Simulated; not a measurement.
# Timings for Nb3Se6: PBE and r²SCAN

Nb3Se6 has 9 atoms, and is taken here with a charge of −1 and with spin multiplicity 3, which need not be its ground state. A run at the r²SCAN-D4/def2-SVP level (285 basis functions) finished in 32 s, on 4 threads of an AMD EPYC 9R45 (Zen 5), building on an earlier run. Every run below took under a minute.

Neighbour distances: Nb–Nb 2.58 to 2.97 Å, Nb–Se 2.33 to 2.71 Å, Se–Se 2.38 Å. Single points, run with an electronic-structure code. Settings: def2-SVP (285 functions); unrestricted; no search from other starts; core potential. Each run used 4 threads of an AMD EPYC 9R45 (Zen 5).
- PBE-D4: 11 s; energy −14576.99661 hartree
- r²SCAN-D4 (started from an earlier run): 32 s; energy −14579.11614 hartree

No cost ratio is given, since the runs differ in settings.

The r²SCAN-D4 run was launched with `dft run in.yaml --threads 4 --pin off --events-out ev --progress --plain --max-ram 6963MiB`.

Each time is the wall time of a single run on a host shared with other jobs, which makes it rough. The program was a development build of December 2026, and later builds may differ in speed. Results belong to these settings; their convergence is not shown here.
